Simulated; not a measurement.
# Timings for C2FO2: HF and r²SCAN

C2FO2 (SMILES [C-]#[O+].[O+]#CF) has 5 atoms, and is taken here with a charge of +1 and with spin multiplicity 1. A run at the r²SCAN-D4/def2-SVP level (70 basis functions) needed 0.83 s, on 1 thread of an Intel Xeon 6975P-C (Granite Rapids).

Neighbour distances: C–F 1.21 Å, C–O 1.11 Å. No bond of normal length joins CO and CFO, which come within 2.27 Å. Single points, computed with an electronic-structure code. Each run used 1 thread of an Intel Xeon 6975P-C (Granite Rapids).
- r²SCAN-D4 (def2-SVP, 70 functions; no search from other starts): 0.83 s; energy −325.64839 hartree, HOMO–LUMO gap 3.94 eV
- HF (STO-3G, 25 functions): 0.08 s; energy −320.15237 hartree

No cost ratio is given, since the runs differ in settings.

The r²SCAN-D4/def2-SVP run was launched with `dft run input.yaml --threads 1 --pin off --max-ram 2610MiB --events-out events.jsonl --progress --plain --runs-dir runs`.

Times are wall-clock times, each measured once on a host shared with other jobs, which makes it rough. The program was a development build of December 2026, and later builds may differ in speed. Unless noted, its times include a search for a lower state from other starts. The results hold for the settings shown, and need not be converged.
